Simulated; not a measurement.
# Timings for CHGeMgS: HF and r²SCAN

CHGeMgS (SMILES [S-][C]1=[Ge+][MgH-]1) has 5 atoms, and is taken here with a charge of −1 and with spin multiplicity 1. A run at the r²SCAN-D4/def2-SVPD level (114 basis functions) took 3.9 s, on 2 threads of an Intel Xeon at 2.5 GHz (Skylake/Cascade Lake). Every run below took under ten seconds.

Neighbour distances include: Mg–Ge 2.47 Å, Ge–C 1.78 Å, C–S 1.65 Å, Mg–C 2.28 Å. Single points, run with an electronic-structure code. Each run used 2 threads of an Intel Xeon at 2.5 GHz (Skylake/Cascade Lake).

| Method | Basis | Energy (hartree) | Wall time | Notes |
| --- | --- | --- | --- | --- |
| r²SCAN-D4 | def2-SVPD (114 functions) | −2713.45446 | 3.9 s | no search from other starts |
| HF | STO-3G (42 functions) | −2679.76641 | 0.70 s |  |

No ratio is drawn from the two times, since the runs differ in settings.

The r²SCAN-D4/def2-SVPD run was launched with `dft run input.yaml --threads 2 --pin off --max-ram 4350MiB --events-out events.jsonl --progress --plain --runs-dir runs`.

Times are wall-clock times, each measured once on a shared host, where other jobs can slow it. The times of the program are those of a development build of December 2026. Unless noted, its times include a search for a lower state from other starts. The results hold for the settings shown, and need not be converged.
